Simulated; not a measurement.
# ScB63N64: results and run times by method

The system is a supercell of composition ScB63N64 with a charge of −1 per cell. A run at the HSE06 level (128 atoms, 1×1×1 shifted k mesh) finished in 55 s, on one NVIDIA H100 GPU and 4 threads of an AMD EPYC 7R13 (Zen 3), building on an earlier run.

Cell: 128 atoms, edges of 10.251 Å, angles of 60°, 5.95 Å³ per atom. Single points with forces, run with an electronic-structure code. Settings: spin-polarised; total moment held. Each run used one NVIDIA H100 GPU and 4 threads of an AMD EPYC 7R13 (Zen 3).
- PBE (plane waves to 420 eV with PAW (an earlier set); 2×2×2 shifted mesh; started from an earlier run; also populations, field gradients and analysis of states): 25 s; no gap, largest force 0.399 eV/Å, net moment 1.00 μB
- r²SCAN (plane waves to 500 eV with PAW (an earlier set); 1×1×1 shifted mesh): 4.1 s; gap 0.15 eV, largest force 0.108 eV/Å, net moment 1.00 μB
- HSE06 (plane waves to 420 eV with PAW (an earlier set); 1×1×1 shifted mesh; started from an earlier run; also populations, field gradients and analysis of states): 55 s; gap 0.46 eV, largest force 0.125 eV/Å, net moment 1.00 μB

No ratio to PBE is drawn for r²SCAN or HSE06, since the runs differ in settings. At one k point in this cell, the results of HSE06 may be off.

Each time is the wall time of a single run on a host shared with other jobs, which makes it rough. Other jobs may have used the GPU too. The program was a development build of December 2026, and later builds may differ in speed. With spin, its times can include a search for a lower state. Gaps lie between the cell's highest filled and lowest empty level on the k mesh. The 1×1×1 mesh is coarse, and a denser one would cost more. The results hold for the settings shown, and need not be converged.
